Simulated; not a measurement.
C5H4ClFO2 at 3 levels of theory: results, times and hardware

C5H4ClFO2 (SMILES CC1=C(Cl)C(=O)OC1F) has 13 atoms, and is taken here as neutral and with spin multiplicity 1. A run at the CCSD(T)/def2-SVP level (150 basis functions) took 38 s, on 4 threads of an Arm Neoverse V2.

Neighbour distances include: C–Cl 1.71 Å, C–F 1.38 Å, C–O 1.20 to 1.41 Å, C–C 1.35 to 1.52 Å. Single points, computed with an electronic-structure code. Each run used 4 threads of an Arm Neoverse V2.

Method   Basis                       Energy (hartree)  Correlation energy (hartree)  Wall time  Notes
MP2      def2-TZVPP (346 functions)  −902.20064        −1.68460                      9.6 s      13 frozen orbitals
CCSD(T)  def2-SVP (150 functions)    −901.25613        −1.42158                      38 s       13 frozen orbitals

No cost ratio is given, since the runs differ in settings.

Another geometry was used too. Neighbour distances include: C–Cl 1.70 Å, C–F 1.37 Å, C–O 1.19 to 1.39 Å, C–C 1.34 to 1.51 Å. Single point, computed with an electronic-structure code. Settings: def2-SVP (150 functions); no search from other starts. r²SCAN-D4 took 1.8 s on 4 threads of an Arm Neoverse V2. Result: energy −902.70077 hartree.

The CCSD(T)/def2-SVP run was launched with:
    dft run input.yaml --threads 4 --pin off --max-ram 7830MiB --events-out events.jsonl --progress --plain --runs-dir runs

Times are wall-clock times, each measured once on a shared host, where other jobs can slow it. The times of the program are those of a development build of December 2026. Unless noted, its times include a search for a lower state from other starts. Results belong to these settings; their convergence is not shown here.
